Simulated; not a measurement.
# The cost of calculations on SnSiNH7F

SnSiNH7F has 11 atoms, and is taken here with a charge of +1 and with spin multiplicity 1. A run at the r²SCAN-D4/def2-SVP level (107 basis functions) took 2.4 s, on 2 threads of an Arm Neoverse V1.

Neighbour distances include: Si–F 1.70 Å, Si–N 1.71 Å, Sn–H 2.01 Å, Si–H 1.45 Å. No bond of normal length joins SiNH4F, SnH, H and H, which come within 0.88 Å. Single points, run with an electronic-structure code. Each one ran with 2 threads of an Arm Neoverse V1.

| Method | Basis | Energy (hartree) | Wall time | Notes |
| --- | --- | --- | --- | --- |
| r²SCAN-D4 | def2-SVP (107 functions) | −662.08225 | 2.4 s | no search from other starts; core potential |
| HF | STO-3G (53 functions) | −6404.45571 | 0.48 s |  |

No cost ratio is given, since the runs differ in settings.

The r²SCAN-D4/def2-SVP run was launched with `dft run input.yaml --threads 2 --pin off --max-ram 4350MiB --events-out events.jsonl --progress --plain --runs-dir runs`.

Each time is the wall time of a single run on a shared host, where other jobs can slow it. The times of the program are those of a development build of December 2026. Unless noted, its times include a search for a lower state from other starts. The results hold for the settings shown, and need not be converged.
